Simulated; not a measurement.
# What PBE and r²SCAN cost for HgZnO2

The system is a crystal of composition HgZnO2. A run at the r²SCAN level (4 atoms, 5×5×6 k mesh) took 8.3 s, on 2 threads of an Arm Neoverse V2. Every run below took under ten seconds.

Cell: 4 atoms, space group P4/mmm, edges of 4.009, 4.009 and 3.305 Å, angles of 90°, 13.28 Å³ per atom. Single points with forces and stress, run with an electronic-structure code. Settings: a 5×5×6 k mesh; no spin polarisation. Hardware for each run: 2 threads of an Arm Neoverse V2.

| Method | Basis | Gap (eV) | Pressure (GPa) | Wall time | Notes |
| --- | --- | --- | --- | --- | --- |
| PBE | PAW, 420 eV | none | 0.1 | 1.2 s |  |
| r²SCAN | PAW, 500 eV | none | −5.4 | 8.3 s | also bands on a path |

No ratio is drawn from the two times, since the runs differ in settings.

The r²SCAN run was launched with `dft run input.yaml --threads 2 --pin off --max-ram 5632MiB --backend cpu --events-out ev --progress --plain --runs-dir out`.

Each time is the wall time of a single run on a shared host, where other jobs can slow it. The times of the program are those of a development build of December 2026. Results belong to these settings; their convergence is not shown here.
